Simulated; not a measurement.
# CH6AlN: results and run times by method

CH6AlN has 9 atoms, and is taken here as neutral and with spin multiplicity 1. A geometry optimisation at the PBE0-D4/def2-TZVP level (135 basis functions) took 22 s, on 2 threads of an Intel Xeon 6975P-C (Granite Rapids). Every run below took under a minute.

Neighbour distances at the start include: Al–N 1.82 Å, Al–C 2.15 Å, C–N 1.40 Å, Al–H 1.58 to 1.80 Å. Geometry optimisation, computed with an electronic-structure code. Settings: def2-TZVP (135 functions). PBE0-D4 took 22 s on 2 threads of an Intel Xeon 6975P-C (Granite Rapids). Result: energy −338.72082 hartree, dipole 1.25 D.

Neighbour distances at the start include: Al–N 2.02 Å, Al–C 2.33 Å, C–N 1.31 Å, Al–H 1.58 to 1.67 Å. Geometry optimisation, run with an electronic-structure code. Settings: def2-mTZVP (78 functions). LDA took 10 s on 2 threads of an Intel Xeon 6975P-C (Granite Rapids). Result: energy −337.01556 hartree, dipole 1.38 D.

The PBE0-D4/def2-TZVP run was launched with `dft run in.yaml --threads 2 --pin off --events-out ev --progress --plain --max-ram 4352MiB`.

Each time is the wall time of a single run on a host shared with other jobs, which makes it rough. The times of the program are those of a development build of December 2026. Unless noted, its times include a search for a lower state from other starts. The results hold for the settings shown, and need not be converged.
